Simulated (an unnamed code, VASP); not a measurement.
F at 7 levels of theory: results, times and hardware

The system is a crystal of composition F.

Cell: 4 atoms, space group C2/m, edges of 3.202, 3.202 and 7.284 Å, angles of 100.4°, 100.4° and 61.6°, 16.06 Å³ per atom. Single points, run with the unnamed code. Settings: no spin polarisation.

Method      Basis        k mesh  Gap (eV)  Pressure (GPa)  Largest force (eV/Å)  Notes
PBE-D3(BJ)  PAW, 420 eV  6×6×4   2.34      −1.6            0.915                 also forces and stress
r²SCAN      PAW, 500 eV  6×6×4   3.19      −3.8            1.526                 also forces and stress
G₀W₀@PBE    PAW, 500 eV  4×4×2   7.44      –               –                     401 empty bands; screening to 300 eV; contour deformation

No ratio to PBE-D3(BJ) is drawn for r²SCAN or G₀W₀@PBE, since the runs differ in hardware and settings. The 7.44 eV of G₀W₀@PBE is a quasiparticle gap; its starting point has 2.35 eV. The forces show that the atoms are well away from equilibrium.

Another cell: 4 atoms, space group C2/m, edges of 3.203, 3.203 and 7.500 Å, angles of 105.1°, 105.1° and 60°, 15.89 Å³ per atom. Single point, computed with the unnamed code. Settings: plane waves to 1320 eV with norm-conserving potentials; a 4×4×2 k mesh; no spin polarisation; RPA@PBE (response to 282 eV, extrapolated). Result: correlation energy −12.024 eV/atom.

Another cell: 4 atoms, space group C2/m, edges of 2.998, 2.998 and 7.091 Å, angles of 104.9°, 104.9° and 59.7°, 13.14 Å³ per atom. Single points with forces and stress, computed with VASP 6.6.1. Settings: plane waves to 520 eV with PAW (F); no spin polarisation.

Method  k mesh   Gap (eV)  Pressure (GPa)  Largest force (eV/Å)  Wall time  Hardware                                                 Notes
PBE     10×10×4  2.61      5.1             0.996                 33 s       1 MPI rank, Intel Xeon 6975P-C (Granite Rapids)
r²SCAN  10×10×4  3.44      1.6             0.553                 3.1 min    1 MPI rank, Intel Xeon 6975P-C (Granite Rapids)
HSE06   4×4×2    5.81      0.9             0.506                 7.3 min    1 MPI rank, Intel Xeon Platinum 8488C (Sapphire Rapids)  also fields on a grid

No ratio to PBE is drawn for r²SCAN or HSE06, because of different hardware or settings or possibly different loads on the hosts. The gap is 0.83 eV wider with r²SCAN than with PBE. The forces show that the atoms are well away from equilibrium. The times of r²SCAN and HSE06 include a first step with PBE, which took 37 s and 7.6 s. A busy host probably lengthened the run of PBE.

Starting cell: 4 atoms, space group C2/m, edges of 3.202, 3.202 and 7.284 Å, angles of 100.4°, 100.4° and 61.6°, 16.06 Å³ per atom. Relaxations of cell and atoms, run with VASP 6.6.1. Settings: an 8×8×4 k mesh; no spin polarisation. Hardware for each run: 1 MPI rank on an Intel Xeon.

Method  Basis            Relaxed volume (Å³/atom)  Gap (eV)  Wall time
PBEsol  PAW (F), 600 eV  15.91                     2.56      4.9 min
r²SCAN  PAW (F), 660 eV  13.68                     3.21      91 min

No ratio is drawn from the two times, since the runs differ in settings. The time of r²SCAN includes a first relaxation with PBE, which took 36 min.

The G₀W₀@PBE run was launched with:
    dft run input.yaml --threads 4 --pin off --max-ram 12288MiB --backend cpu --events-out ev --progress --plain --runs-dir out

Each time is the wall time of a single run on a host shared with other jobs, which makes it rough. Gaps are read on the k mesh, which can miss the band edges. The results hold for the settings shown, and need not be converged.
